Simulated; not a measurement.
# How long does r²SCAN take for CH3Si3?

CH3Si3 (SMILES C1[Si]#[Si][Si-2]1.[H+]) has 7 atoms, and is taken here with a charge of −1 and with spin multiplicity 1. A run at the r²SCAN-D4/def2-SVPD level (116 basis functions) needed 4.2 s, on 2 threads of an Arm Neoverse N1. Every run below took under ten seconds.

Neighbour distances: Si–Si 2.23 Å, Si–C 1.96 Å, C–H 1.10 Å. No bond of normal length joins CH2Si3 and H, which come within 1.99 Å. Single points, run with an electronic-structure code. Hardware for each run: 2 threads of an Arm Neoverse N1.

| Method | Basis | Energy (hartree) | HOMO–LUMO gap (eV) | Wall time | Notes |
| --- | --- | --- | --- | --- | --- |
| r²SCAN-D4 | def2-SVPD (116 functions) | −907.92399 | 1.70 | 4.2 s | no search from other starts |
| HF | STO-3G (35 functions) | −895.58058 | – | 0.24 s |  |

No cost ratio is given, since the runs differ in settings.

The r²SCAN-D4/def2-SVPD run was launched with `dft run input.yaml --threads 2 --pin off --max-ram 4350MiB --events-out events.jsonl --progress --plain --runs-dir runs`.

Each time is the wall time of a single run on a shared host, where other jobs can slow it. The times of the program are those of a development build of December 2026. Unless noted, its times include a search for a lower state from other starts. Results belong to these settings; their convergence is not shown here.
